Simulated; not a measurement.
# Timings for Si2H5O2Cl: PBE, CCSD(T) and more

Si2H5O2Cl (SMILES O[SiH2]O[SiH2]Cl) has 10 atoms, and is taken here as neutral and with spin multiplicity 1. A run at the CCSD(T)/def2-TZVPP level (258 basis functions) finished in 2.5 min, on 4 threads of an Arm Neoverse V1. Every run below took under five minutes.

Neighbour distances: Si–Cl 2.06 Å, Si–O 1.62 to 1.64 Å, Si–H 1.47 to 1.48 Å, O–H 0.96 Å. Single points, computed with an electronic-structure code. Hardware for each run: 4 threads of an Arm Neoverse V1.

| Method | Basis | Energy (hartree) | Correlation energy (hartree) | HOMO–LUMO gap (eV) | Dipole (D) | Wall time | Notes |
| --- | --- | --- | --- | --- | --- | --- | --- |
| PBE-D4 | def2-TZVPP (258 functions) | −1192.28696 | – | 6.74 | 0.58 | 2.6 s | also forces |
| r²SCAN-D4 | def2-TZVPP (258 functions) | −1192.78735 | – | 7.53 | 0.61 | 5.5 s | also forces |
| B3LYP-D4 | def2-TZVPP (258 functions) | −1193.01569 | – | 8.62 | 0.67 | 5.5 s | also forces |
| PBE0-D4 | def2-TZVPP (258 functions) | −1192.38639 | – | 9.03 | – | 3.5 s |  |
| ωB97X-V | def2-TZVPP (258 functions) | −1192.73114 | – | 13.50 | – | 8.5 s |  |
| B2PLYP | def2-TZVPP (258 functions) | −1192.47744 | – | – | – | 5.5 s | 17 frozen orbitals |
| MP2 | def2-QZVPP (474 functions) | −1191.34593 | −0.98206 | – | – | 20 s | 17 frozen orbitals |
| CCSD(T) | def2-TZVPP (258 functions) | −1191.30848 | −0.98424 | – | – | 2.5 min | 17 frozen orbitals |

With matching settings and hardware, r²SCAN-D4/def2-TZVPP took about 2.1 times as long as PBE-D4/def2-TZVPP, and B3LYP-D4/def2-TZVPP about 2.1 times. No ratio to PBE-D4/def2-TZVPP is drawn for the other higher levels, since the runs differ in settings.

The CCSD(T)/def2-TZVPP run was launched with `dft run in.yaml --threads 4 --pin off --events-out ev --progress --plain --max-ram 10444MiB`.

Times are wall-clock times, each measured once on a shared host, where other jobs can slow it. The times of the program are those of a development build of December 2026. Unless noted, its times include a search for a lower state from other starts. The results hold for the settings shown, and need not be converged.
